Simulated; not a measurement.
# What r²SCAN and PBE0 cost for Si2H3BrF2

Si2H3BrF2 (SMILES F[Si](F)([SiH3])Br) has 8 atoms, and is taken here as neutral and with spin multiplicity 3, which need not be its ground state. A run at the PBE0/def2-TZVPD level (250 basis functions) needed 2.0 min, on 2 threads of an Intel Xeon Platinum 8259CL (Cascade Lake). Every run below took under five minutes.

Neighbour distances: Si–Br 2.21 Å, Si–Si 2.33 Å, Si–F 1.62 Å, Si–H 1.49 Å. Single point, computed with an electronic-structure code. Settings: def2-TZVPD (250 functions); unrestricted. PBE0 took 2.0 min on 2 threads of an Intel Xeon Platinum 8259CL (Cascade Lake). Result: energy −3353.97015 hartree.

Another geometry was used too. Neighbour distances: Si–Br 2.20 Å, Si–Si 2.29 Å, Si–F 1.60 Å, Si–H 1.46 Å. Single point, computed with an electronic-structure code. Settings: def2-SVP (111 functions); unrestricted; no search from other starts. r²SCAN-D4 took 24 s on 2 threads of an Intel Xeon Platinum 8259CL (Cascade Lake). Result: energy −3353.77170 hartree.

The PBE0/def2-TZVPD run was launched with `dft run input.yaml --threads 2 --pin off --max-ram 4350MiB --events-out events.jsonl --progress --plain --runs-dir runs`.

Times are wall-clock times, each measured once on a host shared with other jobs, which makes it rough. The program was a development build of December 2026, and later builds may differ in speed. Unless noted, its times include a search for a lower state from other starts. Results belong to these settings; their convergence is not shown here.
